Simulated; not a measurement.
# The cost of calculations on Au3Si4

Au3Si4 has 7 atoms, and is taken here with a charge of −1 and with spin multiplicity 1. A run at the RPA@PBE/def2-TZVPD level (301 basis functions) took 26 s, on 4 threads of an Arm Neoverse V1, building on an earlier run. Every run below took under a minute.

Neighbour distances: Au–Au 3.21 to 3.23 Å, Au–Si 2.42 Å, Si–Si 2.39 to 2.40 Å. Single points, computed with an electronic-structure code. Settings: def2-TZVPD (301 functions); no search from other starts; core potential; started from an earlier run. Hardware for each run: 4 threads of an Arm Neoverse V1.

| Method | Energy (hartree) | Correlation energy (hartree) | HOMO–LUMO gap (eV) | Wall time | Notes |
| --- | --- | --- | --- | --- | --- |
| PBE-D4 | −1565.04932 | – | 2.43 | 11 s | also forces |
| r²SCAN-D4 | −1565.53914 | – | 2.69 | 20 s |  |
| CAM-B3LYP-D4 | −1565.27581 | – | 5.28 | 21 s |  |
| PBE0-D4 | −1564.96919 | – | 3.70 | 21 s |  |
| ωB97M-V | −1565.07902 | – | 6.55 | 44 s |  |
| B2PLYP | −1564.39331 | – | – | 28 s | 20 frozen orbitals |
| MP2 | −1562.16260 | −1.98945 | – | 18 s | 20 frozen orbitals |
| RPA@PBE | −1562.60821 | −2.55218 | – | 26 s | 20 frozen orbitals |

No ratio to PBE-D4 is drawn for the higher levels, since the runs differ in settings.

The RPA@PBE run was launched with `dft run in.yaml --threads 4 --pin off --events-out ev --progress --plain --max-ram 4787MiB`.

Times are wall-clock times, each measured once on a host shared with other jobs, which makes it rough. The times of the program are those of a development build of December 2026. Results belong to these settings; their convergence is not shown here.
